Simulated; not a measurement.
# BSi23O48 at 5 levels of theory: results, times and hardware

The system is a supercell of composition BSi23O48. A run at the HSE06 level (72 atoms, 1×1×1 shifted k mesh) took 13 min, on 7 threads of an Arm Neoverse V2.

Cell: 72 atoms, edges of 9.902, 9.902 and 10.886 Å, angles of 90°, 90° and 120°, 12.84 Å³ per atom. Single points with forces, populations and analysis of states, computed with an electronic-structure code. Settings: a 1×1×1 shifted k mesh; spin-polarised; symmetry off.

| Method | Basis | Gap (eV) | Largest force (eV/Å) | Net moment (μB) | Wall time | Hardware |
| --- | --- | --- | --- | --- | --- | --- |
| LDA | PAW, 420 eV | 0.12 | 0.244 | 1.00 | 5.1 s | 1 × NVIDIA H100 + 4 threads, AMD EPYC 7R13 (Zen 3) |
| PBE | PAW, 420 eV | 0.17 | 0.116 | 1.00 | 4.6 s | 1 × NVIDIA H100 + 4 threads, AMD EPYC 7R13 (Zen 3) |
| r²SCAN | PAW, 500 eV | 0.27 | 0.271 | 1.00 | 9.1 s | 1 × NVIDIA H100 + 4 threads, AMD EPYC 7R13 (Zen 3) |
| HSE06 | PAW, 420 eV | 1.00 | 0.878 | 1.00 | 13 min | 7 threads, Arm Neoverse V2 |
| PBE0 | PAW, 420 eV | 1.75 | 0.927 | 1.00 | 50 s | 1 × NVIDIA H100 + 4 threads, AMD EPYC 7R13 (Zen 3) |

No ratio to PBE is drawn for r²SCAN, HSE06 or PBE0, because of different hardware or settings or searches for a lower state. From PBE to HSE06 the gap goes from 0.17 to 1.00 eV.

Starting cell: 72 atoms, edges of 9.902, 9.902 and 10.886 Å, angles of 90°, 90° and 120°, 12.84 Å³ per atom. Its atoms' positions may differ from those above. Relaxation of the atoms, run with an electronic-structure code. Further output: populations and analysis of states. Settings: plane waves to 420 eV with PAW; a 1×1×1 shifted k mesh; spin-polarised; symmetry off. HSE06 took 3.0 min on one NVIDIA GB200 GPU and 8 threads of an Arm Neoverse V2. Result: gap 3.21 eV, net moment 1.00 μB.

The HSE06 (single point) run was launched with `dft run in.yaml --threads 7 --pin off --max-ram 13300MiB --runs-dir r --events-out ev --progress --plain`.

Each time is the wall time of a single run on a host shared with other jobs, which makes it rough. Other jobs may have used the GPU too. The times of the program are those of a development build of December 2026. With spin, its times can include a search for a lower state. Gaps lie between the cell's highest filled and lowest empty level on the k mesh. The 1×1×1 mesh is coarse, and a denser one would cost more. The results hold for the settings shown, and need not be converged.
